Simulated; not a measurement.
# Timings for Ga2SiH6: LDA, CCSD(T) and more

Ga2SiH6 (SMILES [SiH3][GaH][GaH2]) has 9 atoms, and is taken here as neutral and with spin multiplicity 1. A run at the CCSD(T)/def2-TZVPP level (222 basis functions) needed 1.8 min, on 4 threads of an Arm Neoverse V1.

Neighbour distances: Ga–Ga 2.46 Å, Ga–Si 2.42 Å, Ga–H 1.58 Å, Si–H 1.49 Å. Single points, computed with an electronic-structure code. Each run used 4 threads of an Arm Neoverse V1.

| Method | Basis | Energy (hartree) | Correlation energy (hartree) | HOMO–LUMO gap (eV) | Dipole (D) | Wall time | Notes |
| --- | --- | --- | --- | --- | --- | --- | --- |
| LDA | def2-TZVPP (222 functions) | −4135.50842 | – | 2.74 | – | 1.2 s |  |
| revPBE-D4 | def2-TZVPP (222 functions) | −4142.46442 | – | 2.91 | – | 1.9 s |  |
| B97M-V | def2-TZVPP (222 functions) | −4141.97997 | – | 3.13 | – | 8.5 s |  |
| r²SCAN-D4 | def2-TZVPP (222 functions) | −4142.73645 | – | 3.24 | 0.22 | 4.4 s | also forces |
| BHLYP-D4 | def2-TZVPP (222 functions) | −4142.74356 | – | 6.16 | – | 3.2 s |  |
| HSE06-D4 | def2-TZVPP (222 functions) | −4142.14968 | – | 3.80 | – | 3.6 s |  |
| PBE0-D4 | def2-TZVPP (222 functions) | −4142.15865 | – | 4.55 | – | 3.0 s |  |
| B2PLYP | def2-TZVPP (222 functions) | −4141.92534 | – | – | – | 6.0 s | 23 frozen orbitals |
| MP2 | def2-QZVPP (428 functions) | −4140.09098 | −1.09386 | – | – | 21 s | 23 frozen orbitals |
| RPA@PBE | def2-TZVPP (222 functions) | −4139.84663 | −1.01701 | – | – | 3.9 s | 23 frozen orbitals |
| CCSD(T) | def2-TZVPP (222 functions) | −4139.55553 | −0.64832 | – | – | 1.8 min | 23 frozen orbitals |

On like hardware and at like settings, B2PLYP/def2-TZVPP took about 5.0 times as long as LDA/def2-TZVPP, RPA@PBE/def2-TZVPP about 3.2 times and CCSD(T)/def2-TZVPP about 91 times. No ratio to LDA/def2-TZVPP is drawn for r²SCAN-D4/def2-TZVPP or MP2/def2-QZVPP, since the runs differ in settings.

The CCSD(T)/def2-TZVPP run was launched with `dft run in.yaml --threads 4 --pin off --events-out ev --progress --plain --max-ram 10444MiB`.

Times are wall-clock times, each measured once on a shared host, where other jobs can slow it. The program was a development build of December 2026, and later builds may differ in speed. Unless noted, its times include a search for a lower state from other starts. The results hold for the settings shown, and need not be converged.
